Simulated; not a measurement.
# The cost of calculations on C35H27F3OS4

C35H27F3OS4 (SMILES COc1ccc(-c2cc(C)c(-c3cc(C)c(-c4cc(C)c(-c5cc(C)c(-c6ccc(C(F)=C(F)F)cc6)s5)s4)s3)s2)cc1) has 70 atoms, and is taken here as neutral and with spin multiplicity 1. A run at the RPA@PBE/def2-SVP level (753 basis functions) needed 12 s, on one NVIDIA H100 GPU and 4 threads of an AMD EPYC 7R13 (Zen 3), building on an earlier run.

Neighbour distances include: C–S 1.75 to 1.76 Å, C–F 1.32 to 1.36 Å, C–O 1.36 to 1.41 Å, C–C 1.36 to 1.50 Å. Single points, run with an electronic-structure code. Settings: no search from other starts; started from an earlier run. Each one ran with one NVIDIA H100 GPU and 4 threads of an AMD EPYC 7R13 (Zen 3).

| Method | Basis | Energy (hartree) | Correlation energy (hartree) | HOMO–LUMO gap (eV) | Dipole (D) | Wall time | Notes |
| --- | --- | --- | --- | --- | --- | --- | --- |
| PBE-D4 | def2-TZVP (1519 functions) | −3315.53934 | – | 1.57 | – | 7.5 s | density fitting |
| r²SCAN-D4 | def2-SVP (753 functions) | −3314.73323 | – | 1.72 | 5.26 | 7.0 s | density fitting; also forces |
| PBE0-D4 | def2-TZVP (1519 functions) | −3315.74422 | – | 2.78 | – | 8.5 s | density fitting |
| MP2 | def2-SVP (753 functions) | −3308.40134 | −5.89852 | – | – | 14 s | 59 frozen orbitals |
| RPA@PBE | def2-SVP (753 functions) | −3311.21725 | −9.05385 | – | – | 12 s | 59 frozen orbitals |

No ratio to PBE-D4/def2-TZVP is drawn for the higher levels, because of different settings or a start from an earlier run.

The RPA@PBE/def2-SVP run was launched with `dft run in.yaml --threads 4 --pin off --events-out ev --progress --plain --max-ram 41984MiB --backend cuda --devices 0, --max-vram 37GiB`.

Times are wall-clock times, each measured once on a host shared with other jobs, which makes it rough. Other jobs may have used the GPU too. The times of the program are those of a development build of December 2026. Results belong to these settings; their convergence is not shown here.
